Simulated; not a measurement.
# MgCAs2 at 4 levels of theory: results, times and hardware

The system is a crystal of composition MgCAs2. A run at the HSE06 level (4 atoms, 6×6×6 k mesh) needed 3.6 min, on 2 threads of an Arm Neoverse N1. Every run below took under five minutes.

Cell: 4 atoms, space group R3m, edges of 8.916 Å, angles of 19.9°, 17.92 Å³ per atom. Single points with forces and stress, run with an electronic-structure code. Settings: no spin polarisation.

| Method | Basis | k mesh | Gap (eV) | Pressure (GPa) | Largest force (eV/Å) | Wall time | Hardware | Notes |
| --- | --- | --- | --- | --- | --- | --- | --- | --- |
| PBE | PAW, 420 eV | 6×6×6 | none | 1.6 | 0.283 | 1.4 s | 4 threads, Arm Neoverse V2 |  |
| r²SCAN | PAW, 500 eV | 10×10×10 | none | −0.2 | 0.073 | 61 s | 2 threads, Arm Neoverse N1 | also bands on a path and fields on a grid |
| HSE06 | PAW, 420 eV | 6×6×6 | none | −1.2 | 0.223 | 3.6 min | 2 threads, Arm Neoverse N1 | also fields on a grid |

No ratio to PBE is drawn for r²SCAN or HSE06, since the runs differ in hardware and settings.

Starting cell: 4 atoms, space group R3m, edges of 8.716 Å, angles of 20.2°, 17.32 Å³ per atom. Relaxation of cell and atoms, run with an electronic-structure code. Settings: plane waves to 500 eV with PAW; an 8×8×8 k mesh; no spin polarisation. r²SCAN+rVV10 took 1.7 min on 2 threads of an Arm Neoverse V2. Result: relaxed volume 17.61 Å³/atom, no gap.

The HSE06 run was launched with `dft run input.yaml --threads 2 --pin off --max-ram 2211MiB --backend cpu --events-out ev --progress --plain --runs-dir out`.

Times are wall-clock times, each measured once on a host shared with other jobs, which makes it rough. The program was a development build of December 2026, and later builds may differ in speed. Results belong to these settings; their convergence is not shown here.
